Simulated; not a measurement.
# C3H7N3OSi: results and run times by method

C3H7N3OSi (SMILES N#C[Si]1(O)NCCN1) has 15 atoms, and is taken here as neutral and with spin multiplicity 1. A run at the CCSD(T)/def2-SVP level (151 basis functions) needed 21 s, on 4 threads of an Intel Xeon Platinum 8375C (Ice Lake). Every run below took under a minute.

Neighbour distances include: Si–O 1.65 Å, Si–N 1.71 to 1.72 Å, Si–C 1.86 Å, C–N 1.16 to 1.46 Å. Single points, run with an electronic-structure code. Each one ran with 4 threads of an Intel Xeon Platinum 8375C (Ice Lake).
- MP2 (def2-TZVPP, 357 functions; 12 frozen orbitals): 7.5 s; energy −646.53564 hartree, correlation energy −1.43596 hartree
- CCSD(T) (def2-SVP, 151 functions; 12 frozen orbitals): 21 s; energy −645.81037 hartree, correlation energy −1.24540 hartree

No cost ratio is given, since the runs differ in settings.

Another geometry was used too. Neighbour distances include: Si–O 1.62 Å, Si–N 1.71 to 1.72 Å, Si–C 1.87 Å, C–N 1.14 to 1.45 Å. Single point, run with an electronic-structure code. Settings: def2-SVP (151 functions); no search from other starts. r²SCAN-D4 took 1.4 s on 4 threads of an Intel Xeon Platinum 8375C (Ice Lake). Result: energy −647.00726 hartree.

The CCSD(T)/def2-SVP run was launched with `dft run input.yaml --threads 4 --pin off --max-ram 7830MiB --events-out events.jsonl --progress --plain --runs-dir runs`.

Times are wall-clock times, each measured once on a shared host, where other jobs can slow it. The times of the program are those of a development build of December 2026. Unless noted, its times include a search for a lower state from other starts. The results hold for the settings shown, and need not be converged.
